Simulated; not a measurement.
# Nb3Si3: results and run times by method

Nb3Si3 has 6 atoms, and is taken here as neutral and with spin multiplicity 2. A run at the RPA@PBE/def2-TZVP level (231 basis functions) needed 17 s, on 4 threads of an Arm Neoverse V2, building on an earlier run.

Neighbour distances: Nb–Nb 2.45 to 2.50 Å, Nb–Si 2.51 to 2.77 Å, Si–Si 2.38 Å. Single points, computed with an electronic-structure code. Settings: def2-TZVP (231 functions); unrestricted; no search from other starts; core potential; started from an earlier run. Hardware for each run: 4 threads of an Arm Neoverse V2.

| Method | Energy (hartree) | Correlation energy (hartree) | Wall time | Notes |
| --- | --- | --- | --- | --- |
| PBE-D4 | −1039.09165 | – | 11 s |  |
| r²SCAN-D4 | −1039.41761 | – | 59 s |  |
| B3LYP-D4 | −1039.48127 | – | 37 s |  |
| PBE0-D4 | −1038.99948 | – | 41 s |  |
| MP2 | −1037.25312 | −1.54950 | 16 s | 15 frozen orbitals |
| RPA@PBE | −1037.84754 | −2.30751 | 17 s | 15 frozen orbitals |

No ratio to PBE-D4 is drawn for the higher levels, because of a start from an earlier run. ⟨S²⟩ of the unrestricted determinant reaches 4.10, against 0.75 for a pure spin state.

The RPA@PBE run was launched with `dft run in.yaml --threads 4 --pin off --events-out ev --progress --plain --max-ram 4787MiB`.

Each time is the wall time of a single run on a host shared with other jobs, which makes it rough. The program was a development build of December 2026, and later builds may differ in speed. Results belong to these settings; their convergence is not shown here.
